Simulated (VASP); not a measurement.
# How long does r²SCAN take for Hf16SiN16?

The system is a supercell of composition Hf16SiN16. A run at the r²SCAN level (33 atoms, 2×2×2 k mesh) needed 31 min in VASP, with 1 MPI rank on an Intel Xeon (Emerald Rapids).

Cell: 33 atoms, edges of 7.877 Å, angles of 109.5°, 11.40 Å³ per atom. Single points with forces and stress, run with VASP 6.6.1. Settings: a 2×2×2 k mesh; no spin polarisation.

| Method | Basis | Gap (eV) | Pressure (GPa) | Largest force (eV/Å) | Wall time | Hardware | Notes |
| --- | --- | --- | --- | --- | --- | --- | --- |
| PBE | PAW (Hf_pv, N, Si), 520 eV | none | 14.0 | 0.061 | 15 min | 1 MPI rank, AMD EPYC (Zen 5) | also fields on a grid |
| PBEsol | PAW (Hf_pv, N, Si), 520 eV | none | 5.7 | 0.197 | 18 min | 1 MPI rank, Intel Xeon |  |
| r²SCAN | PAW (Hf_pv, N, Si), 580 eV | none | 10.1 | 0.231 | 31 min | 1 MPI rank, Intel Xeon (Emerald Rapids) |  |

No ratio to PBE is drawn for r²SCAN, since the runs differ in hardware and settings. The time of r²SCAN includes a first step with PBE, which took 12 min.

Each step of the r²SCAN run was launched with `mpirun -np 1 vasp_std > vasp.out`.

Each time is the wall time of a single run on a host shared with other jobs, which makes it rough. The 2×2×2 mesh is coarse, and a denser one would cost more. The results hold for the settings shown, and need not be converged.
